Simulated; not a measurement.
# BH2S at 10 levels of theory: results, times and hardware

BH2S has 4 atoms, and is taken here as neutral and with spin multiplicity 4, which need not be its ground state. A run at the CCSD(T)/def2-QZVPP level (187 basis functions) needed 19 s, on 4 threads of an Arm Neoverse V1. Every run below took under a minute.

Neighbour distances: B–S 1.88 Å, B–H 1.20 Å. Single points, run with an electronic-structure code. Settings: unrestricted.

| Method | Basis | Energy (hartree) | Correlation energy (hartree) | Wall time | Hardware | Notes |
| --- | --- | --- | --- | --- | --- | --- |
| BLYP | def2-QZVPP (187 functions) | −424.08296 | – | 14 s | 1 thread, Arm Neoverse V1 |  |
| PBE | def2-QZVPP (187 functions) | −423.87991 | – | 13 s | 1 thread, Arm Neoverse V1 |  |
| B97M-V | def2-QZVPP (187 functions) | −423.99715 | – | 30 s | 1 thread, Arm Neoverse V1 |  |
| r²SCAN | def2-QZVPP (187 functions) | −424.05308 | – | 9.5 s | 1 thread, Arm Neoverse V1 |  |
| HF | def2-QZVPP (187 functions) | −423.26414 | – | 4.8 s | 1 thread, Arm Neoverse V1 |  |
| B3LYP | def2-QZVPP (187 functions) | −424.11854 | – | 6.0 s | 1 thread, Arm Neoverse V1 |  |
| PBE0 | def2-QZVPP (187 functions) | −423.91600 | – | 6.0 s | 1 thread, Arm Neoverse V1 |  |
| ωB97M-V | def2-QZVPP (187 functions) | −424.03971 | – | 21 s | 1 thread, Arm Neoverse V1 |  |
| B2PLYP | def2-QZVPP (187 functions) | −423.93704 | – | 11 s | 1 thread, Arm Neoverse V1 | 6 frozen orbitals |
| CCSD(T) | def2-TZVPP (101 functions) | −423.52871 | −0.27717 | 12 s | 1 × NVIDIA H100 + 2 threads, AMD EPYC 7R13 (Zen 3) | 6 frozen orbitals |
| CCSD(T) | def2-QZVPP (187 functions) | −423.55754 | −0.29339 | 19 s | 4 threads, Arm Neoverse V1 | 6 frozen orbitals |

No ratio to PBE/def2-QZVPP is drawn for the higher levels, because of different hardware or settings or searches for a lower state.

The CCSD(T)/def2-QZVPP run was launched with `dft run in.yaml --threads 4 --pin off --events-out ev --progress --plain --max-ram 9574MiB`.

Each time is the wall time of a single run on a shared host, where other jobs can slow it. Other jobs may have used the GPU too. The program was a development build of December 2026, and later builds may differ in speed. Unless noted, its times include a search for a lower state from other starts. The results hold for the settings shown, and need not be converged.
